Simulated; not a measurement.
# What HF and r²SCAN cost for C2H8LiNSi

C2H8LiNSi (SMILES [Li][NH][SiH2]CC) has 13 atoms, and is taken here as neutral and with spin multiplicity 1. A run at the r²SCAN-D4/def2-SVP level (109 basis functions) needed 2.3 s, on 2 threads of an Arm Neoverse V1. Every run below took under ten seconds.

Neighbour distances include: Si–N 1.70 Å, Si–C 1.91 Å, C–C 1.52 Å, Li–N 1.75 Å. Single points, computed with an electronic-structure code. Each one ran with 2 threads of an Arm Neoverse V1.
- r²SCAN-D4 (def2-SVP, 109 functions; no search from other starts): 2.3 s; energy −432.51578 hartree
- HF (STO-3G, 37 functions): 0.33 s; energy −426.17821 hartree

No ratio is drawn from the two times, since the runs differ in settings.

The r²SCAN-D4/def2-SVP run was launched with `dft run input.yaml --threads 2 --pin off --max-ram 4350MiB --events-out events.jsonl --progress --plain --runs-dir runs`.

Each time is the wall time of a single run on a shared host, where other jobs can slow it. The times of the program are those of a development build of December 2026. Unless noted, its times include a search for a lower state from other starts. Results belong to these settings; their convergence is not shown here.
